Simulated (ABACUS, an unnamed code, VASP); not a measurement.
# The cost of calculations on Li

The system is a crystal of composition Li. A relaxation of cell and atoms at the B3LYP level (1 atom, 6×6×6 k mesh) needed 17 s in the unnamed code, on 2 threads of an Intel Xeon at 2.7 GHz.

Starting cell: 1 atom, space group Im-3m, edges of 3.039 Å, angles of 109.5°, 21.61 Å³ per atom. Relaxations of cell and atoms, computed with the unnamed code. Settings: no spin polarisation.

| Method | Basis | k mesh | Relaxed volume (Å³/atom) | Gap (eV) | Wall time | Hardware | Notes |
| --- | --- | --- | --- | --- | --- | --- | --- |
| PBE | PAW, 420 eV | 11×11×11 | 20.17 | none | 1.5 s | 2 threads, Intel Xeon at 2.7 GHz |  |
| r²SCAN | PAW, 500 eV | 11×11×11 | 20.98 | none | 3.0 s | 2 threads, Arm Neoverse V1 |  |
| HF | PAW, 420 eV | 6×6×6 | 25.84 | none | 20 s | 2 threads, Intel Xeon at 2.7 GHz |  |
| B3LYP | PAW, 420 eV | 6×6×6 | 20.47 | none | 17 s | 2 threads, Intel Xeon at 2.7 GHz | also fields on a grid |
| HSE06 | PAW, 420 eV | 6×6×6 | 20.98 | none | 12 s | 2 threads, Intel Xeon at 2.7 GHz |  |
| PBE0 | PAW, 420 eV | 6×6×6 | 21.06 | none | 14 s | 2 threads, Intel Xeon at 2.7 GHz |  |

No ratio to PBE is drawn for the higher levels, since the runs differ in hardware or settings.

The cell is the same as at the start above. Single points, computed with VASP 6.6.1. Settings: plane waves to 520 eV with PAW (Li_sv); a 6×6×6 k mesh; no spin polarisation.

| Method | Gap (eV) | Hardware | Notes |
| --- | --- | --- | --- |
| PBE | none | 1 MPI rank, Intel Xeon 6975P-C (Granite Rapids) |  |
| r²SCAN | none | 1 MPI rank, Intel Xeon 6975P-C (Granite Rapids) | also fields on a grid |
| HF | none | 1 MPI rank, Intel Xeon Platinum 8259CL (Cascade Lake) | also fields on a grid |
| B3LYP | none | 1 MPI rank, Intel Xeon Platinum 8259CL (Cascade Lake) |  |

The cell is the same as above. Single points with stress, run with ABACUS 3.10.1. Settings: no spin polarisation.

| Method | Basis | k mesh | Gap (eV) | Pressure (GPa) | Hardware |
| --- | --- | --- | --- | --- | --- |
| PBE | PseudoDojo NC SR 0.5 PBE stringent, 1320 eV | 9×9×9 | none | −0.8 | 4 MPI ranks, Intel Xeon Platinum 8259CL (Cascade Lake) |
| r²SCAN | SG15 ONCV 1.2 PBE, 1170 eV | 7×7×7 | none | −1.9 | 4 MPI ranks, Intel Xeon Platinum 8488C (Sapphire Rapids) |

The B3LYP (unnamed code) run was launched with `dft run input.yaml --threads 2 --pin off --max-ram 5632MiB --backend cpu --events-out ev --progress --plain --runs-dir out`.

Each time is the wall time of a single run on a shared host, where other jobs can slow it. The times of the unnamed code are those of a development build of December 2026. The results hold for the settings shown, and need not be converged.
